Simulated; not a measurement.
# How long does CCSD(T) take for CH10N2Si2?

CH10N2Si2 (SMILES C[SiH2]N[SiH2]N) has 15 atoms, and is taken here as neutral and with spin multiplicity 1. A run at the CCSD(T)/def2-SVP level (128 basis functions) needed 13 s, on 2 threads of an Intel Xeon Platinum 8488C (Sapphire Rapids). Every run below took under a minute.

Neighbour distances include: Si–N 1.73 to 1.75 Å, Si–C 1.88 Å, Si–H 1.50 Å, N–H 1.01 to 1.02 Å. Single points, run with an electronic-structure code. Each one ran with 2 threads of an Intel Xeon Platinum 8488C (Sapphire Rapids).

| Method | Basis | Energy (hartree) | Correlation energy (hartree) | Wall time | Notes |
| --- | --- | --- | --- | --- | --- |
| MP2 | def2-TZVPP (317 functions) | −731.50383 | −0.85896 | 8.4 s | 13 frozen orbitals |
| CCSD(T) | def2-SVP (128 functions) | −731.02465 | −0.77391 | 13 s | 13 frozen orbitals |

No ratio is drawn from the two times, since the runs differ in settings.

Another geometry was used too. Neighbour distances include: Si–N 1.73 Å, Si–C 1.90 Å, Si–H 1.46 to 1.47 Å, N–H 1.01 Å. Single point, run with an electronic-structure code. Settings: def2-SVP (128 functions); no search from other starts. r²SCAN-D4 took 2.1 s on 2 threads of an Intel Xeon at 2.7 GHz. Result: energy −732.24958 hartree.

The CCSD(T)/def2-SVP run was launched with `dft run input.yaml --threads 2 --pin off --max-ram 5220MiB --events-out events.jsonl --progress --plain --runs-dir runs`.

Each time is the wall time of a single run on a shared host, where other jobs can slow it. The program was a development build of December 2026, and later builds may differ in speed. Unless noted, its times include a search for a lower state from other starts. The results hold for the settings shown, and need not be converged.
